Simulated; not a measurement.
# Timings for CoSi3: PBE and r²SCAN

The system is a crystal of composition CoSi3. A run at the r²SCAN level (4 atoms, 12×12×12 k mesh) finished in 16 s, on 1 thread of an Intel Xeon Platinum 8259CL (Cascade Lake).

Cell: 4 atoms, space group Fm-3m, edges of 4.170 Å, angles of 60°, 12.81 Å³ per atom. Single points with forces and stress, run with an electronic-structure code. Settings: a 12×12×12 k mesh; no spin polarisation.
- PBE (plane waves to 420 eV with PAW): 1.9 s on 1 thread of an Intel Xeon 6975P-C (Granite Rapids); no gap, pressure 0.0 GPa
- r²SCAN (plane waves to 500 eV with PAW; also fields on a grid): 16 s on 1 thread of an Intel Xeon Platinum 8259CL (Cascade Lake); no gap, pressure −5.5 GPa

No cost ratio is given, since the runs differ in hardware and settings.

The r²SCAN run was launched with `dft run input.yaml --threads 1 --pin off --max-ram 2560MiB --backend cpu --events-out ev --progress --plain --runs-dir out`.

Each time is the wall time of a single run on a host shared with other jobs, which makes it rough. The times of the program are those of a development build of December 2026. The results hold for the settings shown, and need not be converged.
